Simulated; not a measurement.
# Timings for Ge2Si8H14: PBE, CCSD(T) and more

Ge2Si8H14 has 24 atoms, and is taken here as neutral and with spin multiplicity 1. A run at the CCSD(T)/def2-TZVPP level took 4.6 min, on one NVIDIA H100 GPU and 4 threads of an AMD EPYC 7R13 (Zen 3).

Neighbour distances: Ge–Ge 2.65 Å, Ge–Si 2.34 to 2.37 Å, Si–Si 2.34 to 2.36 Å, Si–H 1.49 to 1.50 Å. Single points, run with an electronic-structure code. Settings: def2-TZVPP. Each one ran with one NVIDIA H100 GPU and 4 threads of an AMD EPYC 7R13 (Zen 3).

| Method | Energy (hartree) | Dipole (D) | Wall time | Notes |
| --- | --- | --- | --- | --- |
| LDA | −6462.89525 | 0.63 | 2.7 s | also forces |
| PBE-D4 | −6476.74720 | 0.68 | 2.9 s | also forces |
| B97M-V | −6477.17379 | 0.84 | 5.3 s | also forces |
| r²SCAN-D4 | −6478.32476 | 0.64 | 3.7 s | also forces |
| B3LYP-D4 | −6478.84283 | 0.71 | 4.1 s | also forces |
| PBE0-D4 | −6477.08587 | 0.68 | 4.2 s | also forces |
| ωB97M-V | −6478.09580 | 0.74 | 6.8 s | also forces |
| PBE-QIDH | −6475.70058 | – | 4.7 s |  |
| MP2 | −6471.95698 | – | 3.4 s |  |
| CCSD(T) | −6472.15152 | – | 4.6 min |  |

No ratio to PBE-D4 is drawn for the higher levels, because of different settings or a GPU on a shared host.

Each time is the wall time of a single run on a shared host, where other jobs can slow it. Other jobs may have used the GPU too. The program was a development build of December 2026, and later builds may differ in speed. Unless noted, its times include a search for a lower state from other starts. Results belong to these settings; their convergence is not shown here.
